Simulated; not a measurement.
# What PBE and r²SCAN cost for GaC30

The system is a supercell of composition GaC30. A run at the r²SCAN level (31 atoms, 1×1×1 shifted k mesh) finished in 4.4 s, on 8 threads of an Intel Xeon 6975P-C (Granite Rapids).

Cell: 31 atoms, edges of 6.186 Å, angles of 109.5°, 5.88 Å³ per atom. Single points with forces, run with an electronic-structure code. Settings: a 1×1×1 shifted k mesh; spin-polarised; total moment held. Each one ran with 8 threads of an Intel Xeon 6975P-C (Granite Rapids).

| Method | Basis | Gap (eV) | Largest force (eV/Å) | Net moment (μB) | Wall time |
| --- | --- | --- | --- | --- | --- |
| LDA | PAW (an earlier set), 420 eV | none | 0.124 | 1.00 | 1.5 s |
| PBE | PAW (an earlier set), 550 eV | none | 0.105 | 1.00 | 1.9 s |
| r²SCAN | PAW (an earlier set), 500 eV | 0.02 | 0.181 | 1.00 | 4.4 s |

No ratio to PBE is drawn for r²SCAN, since the runs differ in settings.

The r²SCAN run was launched with `dft run input.yaml --threads 8 --pin off --max-ram 18841MiB --backend cpu --events-out ev --progress --plain --runs-dir out`.

Each time is the wall time of a single run on a shared host, where other jobs can slow it. The times of the program are those of a development build of December 2026. With spin, its times can include a search for a lower state. Gaps lie between the cell's highest filled and lowest empty level on the k mesh. The 1×1×1 mesh is coarse, and a denser one would cost more. Results belong to these settings; their convergence is not shown here.
